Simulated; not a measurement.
# LiSiH3Te: results and run times by method

LiSiH3Te has 6 atoms, and is taken here as neutral and with spin multiplicity 1. A run at the r²SCAN-D4/def2-SVP level (68 basis functions) needed 5.4 s, on 1 thread of an AMD EPYC (Zen 3). Every run below took under ten seconds.

Neighbour distances: Si–Te 2.34 Å, Li–Te 2.73 Å, Li–Si 2.59 Å, Li–H 1.45 Å. No bond of normal length joins LiSiHTe, H and H, which come within 0.81 Å. Single points, computed with an electronic-structure code. Each run used 1 thread of an AMD EPYC (Zen 3).
- r²SCAN-D4 (def2-SVP, 68 functions; no search from other starts; core potential): 5.4 s; energy −566.72749 hartree
- HF (STO-3G, 44 functions): 1.9 s; energy −6841.76781 hartree

No ratio is drawn from the two times, since the runs differ in settings.

The r²SCAN-D4/def2-SVP run was launched with `dft run input.yaml --threads 1 --pin off --max-ram 2610MiB --events-out events.jsonl --progress --plain --runs-dir runs`.

Each time is the wall time of a single run on a host shared with other jobs, which makes it rough. The program was a development build of December 2026, and later builds may differ in speed. Unless noted, its times include a search for a lower state from other starts. The results hold for the settings shown, and need not be converged.
